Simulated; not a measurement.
# Sn3Ge at 9 levels of theory: results, times and hardware

Sn3Ge has 4 atoms, and is taken here as neutral and with spin multiplicity 1. A run at the CCSD(T)/def2-SVP level (110 basis functions) took 6.5 s, on 4 threads of an AMD EPYC 9R45 (Zen 5), building on an earlier run.

Neighbour distances: Sn–Sn 2.89 Å, Sn–Ge 2.59 to 2.81 Å. Single points, computed with an electronic-structure code. Settings: no search from other starts. Each run used 4 threads of an AMD EPYC 9R45 (Zen 5).

| Method | Basis | Energy (hartree) | Correlation energy (hartree) | HOMO–LUMO gap (eV) | Dipole (D) | Wall time | Notes |
| --- | --- | --- | --- | --- | --- | --- | --- |
| LDA | def2-TZVP (198 functions) | −2715.88769 | – | 1.13 | – | 0.75 s | core potential; started from an earlier run |
| PBE-D4 | def2-TZVP (198 functions) | −2719.71958 | – | 1.17 | 0.40 | 1.5 s | core potential; started from an earlier run; also forces |
| r²SCAN-D4 | def2-TZVP (198 functions) | −2720.24702 | – | 1.39 | – | 2.3 s | core potential; started from an earlier run |
| HF | STO-3G (99 functions) | −19941.61531 | – | 7.08 | – | 0.90 s |  |
| PBE0-D4 | def2-TZVP (198 functions) | −2719.77893 | – | 2.49 | – | 2.4 s | core potential; started from an earlier run |
| r²SCAN0-D4 | def2-TZVP (198 functions) | −2720.13740 | – | 2.61 | – | 3.1 s | core potential; started from an earlier run |
| MP2 | def2-TZVP (198 functions) | −2716.68214 | −1.19073 | – | – | 2.9 s | 21 frozen orbitals; core potential; started from an earlier run |
| RPA@PBE | def2-TZVP (198 functions) | −2717.01569 | −1.59227 | – | – | 3.4 s | 21 frozen orbitals; core potential; started from an earlier run |
| CCSD(T) | def2-SVP (110 functions) | −2715.76341 | −0.55196 | – | – | 6.5 s | 21 frozen orbitals; core potential; started from an earlier run |

No ratio to PBE-D4/def2-TZVP is drawn for the higher levels, since the runs differ in settings.

The CCSD(T)/def2-SVP run was launched with `dft run in.yaml --threads 4 --pin off --events-out ev --progress --plain --max-ram 4787MiB`.

Each time is the wall time of a single run on a shared host, where other jobs can slow it. The program was a development build of December 2026, and later builds may differ in speed. Results belong to these settings; their convergence is not shown here.
